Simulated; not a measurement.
# Timings for In3Ga7N10: PBEsol and HSE06

The system is an interface cell of composition In3Ga7N10. A run at the HSE06 level (20 atoms, 4×4×1 k mesh) needed 57 s, on 7 threads of an Arm Neoverse V2. Every run below took under a minute.

Cell: 20 atoms, edges of 3.181, 3.181 and 24.072 Å, angles of 90°. Single point with forces, populations and analysis of states, computed with an electronic-structure code. Settings: plane waves to 420 eV with PAW; a 4×4×1 k mesh; no spin polarisation. HSE06 took 57 s on 7 threads of an Arm Neoverse V2. Result: gap 1.50 eV, largest force 0.124 eV/Å.

Another structure of this composition, at the start: 20 atoms, edges of 3.181, 3.181 and 23.773 Å, angles of 90°. Relaxation of the atoms and part of the cell, computed with an electronic-structure code. Further output: populations. Settings: plane waves to 420 eV with PAW; a 6×6×1 k mesh; no spin polarisation. PBEsol took 54 s on 7 threads of an Arm Neoverse V2. Result: gap 0.44 eV.

The HSE06 run was launched with `dft run in.yaml --threads 7 --pin off --max-ram 13300MiB --runs-dir r --events-out ev --progress --plain`.

Each time is the wall time of a single run on a host shared with other jobs, which makes it rough. The times of the program are those of a development build of December 2026. Gaps lie between the cell's highest filled and lowest empty level on the k mesh. The results hold for the settings shown, and need not be converged.
